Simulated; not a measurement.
# Timings for C13H14OS: PBE and PBE0

C13H14OS has 29 atoms, and is taken here with a charge of −1 and with spin multiplicity 2. A run at the PBE0-D4/def2-SVP level (284 basis functions) took 68 s, on 4 threads of an Arm Neoverse V2.

Neighbour distances include: S–O 1.94 Å, C–S 1.80 to 1.92 Å, C–C 1.39 to 1.40 Å, O–H 0.97 Å. Single points, computed with an electronic-structure code. Settings: def2-SVP (284 functions); unrestricted; no search from other starts. Each run used 4 threads of an Arm Neoverse V2.
- PBE-D4 (started from an earlier run): 47 s; energy −975.69714 hartree
- PBE0-D4: 68 s; energy −975.76890 hartree

No cost ratio is given, since the runs differ in settings. The highest filled level lies above zero in at least one run, where the extra charge is then held only by the finite basis.

The PBE0-D4 run was launched with `dft run in.yaml --threads 4 --pin off --events-out ev --progress --plain --max-ram 6963MiB`.

Each time is the wall time of a single run on a shared host, where other jobs can slow it. The program was a development build of December 2026, and later builds may differ in speed. Results belong to these settings; their convergence is not shown here.
